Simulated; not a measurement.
C3H6F4GeO2: results and run times by method

C3H6F4GeO2 (SMILES COC(C)=O.[F][Ge]([F])([F])[F]) has 16 atoms, and is taken here as neutral and with spin multiplicity 1. A run at the CCSD(T)/def2-TZVPPD level (507 basis functions) took 45 s, on one NVIDIA H100 GPU and 11 threads of an AMD EPYC 7R13 (Zen 3).

Neighbour distances: Ge–F 1.69 to 1.70 Å, C–O 1.20 to 1.43 Å, C–C 1.49 Å, C–H 1.09 Å. No bond of normal length joins C3H6O2 and GeF4, which come within 2.40 Å. Single points, run with an electronic-structure code. Each one ran with one NVIDIA H100 GPU and 11 threads of an AMD EPYC 7R13 (Zen 3).

Method     Basis                        Energy (hartree)  Correlation energy (hartree)  HOMO–LUMO gap (eV)  Wall time  Notes
BLYP-D4    def2-TZVPPD (507 functions)  −2745.20158       –                             –                   3.7 s
PBE-D4     def2-TZVPPD (507 functions)  −2744.23060       –                             –                   3.3 s
B97M-V     def2-TZVPPD (507 functions)  −2744.65245       –                             –                   4.0 s
r²SCAN-D4  def2-TZVPPD (507 functions)  −2744.91846       –                             –                   3.9 s
HSE06-D4   def2-TZVPPD (507 functions)  −2744.25850       –                             –                   2.8 s
PBE0-D4    def2-TZVPPD (507 functions)  −2744.28752       –                             6.42                3.2 s
ωB97M-V    def2-TZVPPD (507 functions)  −2744.92286       –                             –                   4.2 s
B2PLYP     def2-TZVPPD (507 functions)  −2744.45785       –                             –                   5.6 s      18 frozen orbitals
MP2        def2-QZVPPD (878 functions)  −2743.14015       −2.64535                      –                   6.5 s      18 frozen orbitals
CCSD(T)    def2-TZVPPD (507 functions)  −2742.75152       −2.32821                      –                   45 s       18 frozen orbitals

No ratio to PBE-D4/def2-TZVPPD is drawn for the higher levels, because of different settings or a GPU on a shared host.

The CCSD(T)/def2-TZVPPD run was launched with:
    dft run in.yaml --threads 11 --pin off --events-out ev --progress --plain --max-ram 110592MiB --backend cuda --devices 0, --max-vram 75GiB

Each time is the wall time of a single run on a shared host, where other jobs can slow it. The program was a development build of December 2026, and later builds may differ in speed. Unless noted, its times include a search for a lower state from other starts. Results belong to these settings; their convergence is not shown here.
